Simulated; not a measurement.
# Timings for Al2SiH5OF: r²SCAN, CCSD(T) and more

Al2SiH5OF (SMILES [F][AlH][O][AlH][SiH3]) has 10 atoms, and is taken here as neutral and with spin multiplicity 1. A run at the CCSD(T)/def2-SVP level (107 basis functions) needed 6.0 s, on 2 threads of an Intel Xeon Platinum 8488C (Sapphire Rapids). Every run below took under ten seconds.

Neighbour distances include: Al–Si 2.45 Å, Al–F 1.66 Å, Al–O 1.69 to 1.71 Å, Si–H 1.50 Å. Single points, run with an electronic-structure code. Each one ran with 2 threads of an Intel Xeon Platinum 8488C (Sapphire Rapids).

| Method | Basis | Energy (hartree) | Correlation energy (hartree) | HOMO–LUMO gap (eV) | Dipole (D) | Wall time | Notes |
| --- | --- | --- | --- | --- | --- | --- | --- |
| PBE0 | def2-TZVPD (254 functions) | −952.17103 | – | 6.00 | 1.41 | 9.6 s | also forces |
| MP2 | def2-TZVPP (258 functions) | −951.04392 | −0.76554 | – | – | 7.2 s | 17 frozen orbitals |
| CCSD(T) | def2-SVP (107 functions) | −950.43113 | −0.65186 | – | – | 6.0 s | 17 frozen orbitals |

No ratio to PBE0/def2-TZVPD is drawn for MP2/def2-TZVPP or CCSD(T)/def2-SVP, since the runs differ in settings.

Another geometry was used too. Neighbour distances include: Al–Si 2.41 Å, Al–F 1.65 Å, Al–O 1.68 to 1.69 Å, Si–H 1.48 Å. Single point, run with an electronic-structure code. Settings: def2-SVP (107 functions); no search from other starts. r²SCAN-D4 took 2.1 s on 2 threads of an Intel Xeon Platinum 8488C (Sapphire Rapids). Result: energy −952.04477 hartree, HOMO–LUMO gap 4.66 eV.

The CCSD(T)/def2-SVP run was launched with `dft run input.yaml --threads 2 --pin off --max-ram 4350MiB --events-out events.jsonl --progress --plain --runs-dir runs`.

Each time is the wall time of a single run on a host shared with other jobs, which makes it rough. The program was a development build of December 2026, and later builds may differ in speed. Unless noted, its times include a search for a lower state from other starts. The results hold for the settings shown, and need not be converged.
